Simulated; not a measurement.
# C10H12O2Zr at 2 levels of theory: results, times and hardware

C10H12O2Zr has 25 atoms, and is taken here as neutral and with spin multiplicity 1. A geometry optimisation at the PBE0-D4/def2-TZVP level (484 basis functions) finished in 24 s, on one NVIDIA H100 GPU and 11 threads of an AMD EPYC 7R13 (Zen 3). Every run below took under five minutes.

Neighbour distances at the start include: Zr–O 1.90 Å, Zr–C 2.51 to 2.53 Å, C–C 1.41 to 1.42 Å, Zr–H 2.51 to 2.52 Å. Geometry optimisation, computed with an electronic-structure code. Settings: def2-TZVP (484 functions); core potential. PBE0-D4 took 24 s on one NVIDIA H100 GPU and 11 threads of an AMD EPYC 7R13 (Zen 3). Result: energy −585.56173 hartree, dipole 1.10 D.

Neighbour distances at the start include: Zr–O 1.90 Å, Zr–C 2.50 to 2.53 Å, C–C 1.41 to 1.42 Å, Zr–H 2.50 Å. Geometry optimisation, run with an electronic-structure code. Settings: def2-SVP (259 functions); no search from other starts; core potential. r²SCAN-D4 took 72 s on 4 threads of an Arm Neoverse V1. Result: energy −585.30183 hartree, HOMO–LUMO gap 4.73 eV, dipole 0.57 D.

The PBE0-D4/def2-TZVP run was launched with `dft run in.yaml --threads 11 --pin off --events-out ev --progress --plain --max-ram 110592MiB --backend cuda --devices 0, --max-vram 75GiB`.

Times are wall-clock times, each measured once on a host shared with other jobs, which makes it rough. The times of the program are those of a development build of December 2026. Unless noted, its times include a search for a lower state from other starts. Results belong to these settings; their convergence is not shown here.
